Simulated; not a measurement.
The cost of calculations on ZrTa23O59

The system is a supercell of composition ZrTa23O59 with a charge of +1 per cell. A run at the HSE06 level (83 atoms, 1×1×1 k mesh) took 3.0 min, on 8 threads of an Arm Neoverse V2, building on an earlier run. Every run below took under five minutes.

Cell: 83 atoms, edges of 13.272, 13.272 and 10.709 Å, angles of 90°, 90° and 50.9°, 17.63 Å³ per atom. Single points with forces, computed with an electronic-structure code. Settings: a 1×1×1 k mesh; no spin polarisation. Each run used 8 threads of an Arm Neoverse V2.

Method  Basis                         Gap (eV)  Largest force (eV/Å)  Wall time  Notes
PBEsol  PAW (an earlier set), 420 eV  3.12      0.012                 7.4 s      started from an earlier run
r²SCAN  PAW (an earlier set), 500 eV  3.61      0.164                 21 s
HSE06   PAW (an earlier set), 420 eV  4.65      0.310                 3.0 min    started from an earlier run; also populations and analysis of states

No ratio to PBEsol is drawn for r²SCAN or HSE06, since the runs differ in settings. The gap is 1.53 eV wider with HSE06 than with PBEsol.

The HSE06 run was launched with:
    dft run input.yaml --threads 8 --pin off --max-ram 19783MiB --backend cpu --events-out ev --progress --plain --runs-dir out

Times are wall-clock times, each measured once on a shared host, where other jobs can slow it. The times of the program are those of a development build of December 2026. Gaps lie between the cell's highest filled and lowest empty level on the k mesh. The results hold for the settings shown, and need not be converged.
